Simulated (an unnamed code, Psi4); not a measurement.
# The cost of calculations on CH2GeN

CH2GeN (SMILES N#[C][GeH2-]) has 5 atoms, and is taken here with a charge of −1 and with spin multiplicity 3, which need not be its ground state. A run at the B3LYP/6-31G* level (69 basis functions) took 37 s in Psi4, on 1 thread of an Intel Xeon Platinum 8259CL (Cascade Lake).

Neighbour distances: Ge–C 1.97 Å, C–N 1.16 Å, Ge–H 1.68 Å. Single points, computed with Psi4 1.11. Settings: unrestricted. Each run used 1 thread of an Intel Xeon Platinum 8259CL (Cascade Lake).

| Method | Basis | Energy (hartree) | Wall time | Notes |
| --- | --- | --- | --- | --- |
| HF | 3-21G (44 functions) | −2158.13725 | 3.6 s |  |
| B3LYP | 6-31G* (69 functions) | −2170.67877 | 37 s | Cartesian functions; also forces |
| HSE06 | cc-pVDZ (65 functions) | −2170.51533 | 91 s |  |

No ratio to HF/3-21G is drawn for B3LYP/6-31G* or HSE06/cc-pVDZ, since the runs differ in settings. The highest filled level lies above zero in at least one run, where the extra charge is then held only by the finite basis.

Neighbour distances: Ge–C 1.97 Å, C–N 1.16 Å, Ge–H 1.68 Å. Single point, run with the unnamed code. Settings: def2-SVPD (94 functions); unrestricted; no search from other starts; r²SCAN-D4. Result: energy −2170.54637 hartree.

The B3LYP/6-31G* run was launched with `psi4 -n 1 input.inp input.out`.

Times are wall-clock times, each measured once on a host shared with other jobs, which makes it rough. The results hold for the settings shown, and need not be converged.
